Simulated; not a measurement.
# NbSeBr3: results and run times by method

NbSeBr3 has 5 atoms, and is taken here as neutral and with spin multiplicity 1. A run at the CCSD(T)/def2-SVP level (159 basis functions) finished in 12 s, on one NVIDIA H100 GPU and 2 threads of an AMD EPYC 7R13 (Zen 3), building on an earlier run. Every run below took under a minute.

Neighbour distances: Nb–Br 2.41 Å, Nb–Se 2.25 Å. Single points, run with an electronic-structure code. Settings: no search from other starts.

| Method | Basis | Energy (hartree) | Correlation energy (hartree) | HOMO–LUMO gap (eV) | Dipole (D) | Wall time | Hardware | Notes |
| --- | --- | --- | --- | --- | --- | --- | --- | --- |
| PBE-D4 | def2-TZVP (232 functions) | −10179.79448 | – | 2.68 | 0.59 | 7.5 s | 2 threads, AMD EPYC 7R13 (Zen 3) | core potential; started from an earlier run; also forces |
| revPBE-D4 | def2-TZVP (232 functions) | −10180.48026 | – | 2.69 | – | 5.5 s | 2 threads, AMD EPYC 7R13 (Zen 3) | core potential; started from an earlier run |
| r²SCAN-D4 | def2-TZVP (232 functions) | −10181.25825 | – | 2.96 | – | 13 s | 2 threads, AMD EPYC 7R13 (Zen 3) | core potential; started from an earlier run |
| HF | STO-3G (99 functions) | −13723.91881 | – | 10.69 | – | 2.5 s | 2 threads, AMD EPYC 7R13 (Zen 3) |  |
| BHLYP-D4 | def2-TZVP (232 functions) | −10181.12062 | – | 6.15 | – | 14 s | 2 threads, AMD EPYC 7R13 (Zen 3) | core potential; started from an earlier run |
| PBE0-D4 | def2-TZVP (232 functions) | −10180.08571 | – | 4.40 | – | 16 s | 2 threads, AMD EPYC 7R13 (Zen 3) | core potential; started from an earlier run |
| ωB97X-V | def2-TZVP (232 functions) | −10180.27833 | – | 8.47 | – | 30 s | 2 threads, AMD EPYC 7R13 (Zen 3) | core potential; started from an earlier run |
| MP2 | def2-TZVP (232 functions) | −10175.22828 | −1.53231 | – | – | 19 s | 2 threads, AMD EPYC 7R13 (Zen 3) | 36 frozen orbitals; core potential; started from an earlier run |
| RPA@PBE | def2-TZVP (232 functions) | −10175.75358 | −2.15298 | – | – | 14 s | 2 threads, AMD EPYC 7R13 (Zen 3) | 36 frozen orbitals; core potential; started from an earlier run |
| CCSD(T) | def2-SVP (159 functions) | −10173.72575 | −1.29279 | – | – | 12 s | 1 × NVIDIA H100 + 2 threads, AMD EPYC 7R13 (Zen 3) | 36 frozen orbitals; core potential; started from an earlier run |

No ratio to PBE-D4/def2-TZVP is drawn for the higher levels, since the runs differ in hardware or settings.

The CCSD(T)/def2-SVP run was launched with `dft run in.yaml --threads 2 --pin off --events-out ev --progress --plain --max-ram 32768MiB --backend cuda --devices 0, --max-vram 18GiB`.

Times are wall-clock times, each measured once on a shared host, where other jobs can slow it. Other jobs may have used the GPU too. The program was a development build of December 2026, and later builds may differ in speed. Results belong to these settings; their convergence is not shown here.
